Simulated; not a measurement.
# What PBE and HSE06 cost for Ru2Al3

Ru2Al3 has 5 atoms, and is taken here with a charge of −1 and with spin multiplicity 3, which need not be its ground state. A run at the HSE06-D4/def2-TZVPD level (209 basis functions) finished in 28 s, on 4 threads of an Arm Neoverse V1, building on an earlier run. Every run below took under a minute.

Neighbour distances: Ru–Ru 3.05 Å, Ru–Al 2.36 to 2.38 Å. Single points, computed with an electronic-structure code. Settings: def2-TZVPD (209 functions); unrestricted; no search from other starts; core potential; started from an earlier run. Each run used 4 threads of an Arm Neoverse V1.

| Method | Energy (hartree) | Wall time |
| --- | --- | --- |
| PBE-D4 | −916.94734 | 7.0 s |
| r²SCAN-D4 | −917.25901 | 19 s |
| HSE06-D4 | −916.85859 | 28 s |
| LC-ωPBE | −916.90280 | 29 s |
| PBE0-D4 | −916.87511 | 29 s |

No ratio to PBE-D4 is drawn for the higher levels, because of a start from an earlier run. ⟨S²⟩ of the unrestricted determinant reaches 2.77, against 2.00 for a pure spin state.

The HSE06-D4 run was launched with `dft run in.yaml --threads 4 --pin off --events-out ev --progress --plain --max-ram 4787MiB`.

Times are wall-clock times, each measured once on a shared host, where other jobs can slow it. The program was a development build of December 2026, and later builds may differ in speed. The results hold for the settings shown, and need not be converged.
